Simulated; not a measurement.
# The cost of calculations on AlN2

AlN2 has 3 atoms, and is taken here as neutral and with spin multiplicity 6, which need not be its ground state. A run at the CCSD(T)/def2-QZVPP level (184 basis functions) took 17 s, on 4 threads of an Arm Neoverse V2.

Neighbour distances: Al–N 1.80 Å. Single points, run with an electronic-structure code.

| Method | Basis | Energy (hartree) | Correlation energy (hartree) | Wall time | Hardware | Notes |
| --- | --- | --- | --- | --- | --- | --- |
| PBE | cc-pVDZ (46 functions) | −351.35296 | – | 1.9 s | 1 thread, Intel Xeon 6975P-C (Granite Rapids) | unrestricted |
| r²SCAN | cc-pVDZ (46 functions) | −351.53798 | – | 4.4 s | 1 thread, Intel Xeon 6975P-C (Granite Rapids) | unrestricted |
| HF | cc-pVDZ (46 functions) | −350.62457 | – | 0.45 s | 1 thread, Intel Xeon 6975P-C (Granite Rapids) | unrestricted |
| B3LYP | cc-pVDZ (46 functions) | −351.64037 | – | 0.84 s | 1 thread, Intel Xeon 6975P-C (Granite Rapids) | unrestricted |
| PBE0 | cc-pVDZ (46 functions) | −351.38471 | – | 0.93 s | 1 thread, Intel Xeon 6975P-C (Granite Rapids) | unrestricted |
| ωB97M-V | cc-pVDZ (46 functions) | −351.58143 | – | 2.7 s | 1 thread, Intel Xeon 6975P-C (Granite Rapids) | unrestricted |
| B2PLYP | cc-pVDZ (46 functions) | −351.40361 | – | 1.5 s | 1 thread, Intel Xeon 6975P-C (Granite Rapids) | 7 frozen orbitals; unrestricted |
| RPA@PBE | cc-pVDZ (46 functions) | −351.05488 | −0.45456 | 3.3 s | 1 thread, Intel Xeon 6975P-C (Granite Rapids) | 7 frozen orbitals; unrestricted |
| SC-NEVPT2(5,9) | 6-31G (31 functions) | −350.68772 | – | 3.7 s | 1 thread, Intel Xeon 6975P-C (Granite Rapids) | restricted open-shell |
| CCSD(T) | cc-pVDZ (46 functions) | −350.90586 | −0.28129 | 2.0 s | 1 thread, Intel Xeon 6975P-C (Granite Rapids) | 7 frozen orbitals; unrestricted |
| CCSD(T) | cc-pVTZ (94 functions) | −351.02912 | −0.35561 | 17 s | 1 × NVIDIA H100 + 2 threads, AMD EPYC 7R13 (Zen 3) | 7 frozen orbitals; unrestricted; also forces |
| CCSD(T) | def2-QZVPP (184 functions) | −351.06606 | −0.37795 | 17 s | 4 threads, Arm Neoverse V2 | 7 frozen orbitals; unrestricted |
| CCSDT(Q) | cc-pVDZ (46 functions) | −350.90812 | −0.28354 | 22 s | 1 thread, Intel Xeon 6975P-C (Granite Rapids) | 7 frozen orbitals; unrestricted |

No ratio to PBE/cc-pVDZ is drawn for the higher levels, because of different hardware or settings or searches for a lower state. CCSDT(Q)/cc-pVDZ lies 2.26 millihartree below CCSD(T)/cc-pVDZ.

The CCSD(T)/def2-QZVPP run was launched with `dft run in.yaml --threads 4 --pin off --events-out ev --progress --plain --max-ram 9574MiB`.

Times are wall-clock times, each measured once on a host shared with other jobs, which makes it rough. Other jobs may have used the GPU too. The times of the program are those of a development build of December 2026. Unless noted, its times include a search for a lower state from other starts. Results belong to these settings; their convergence is not shown here.
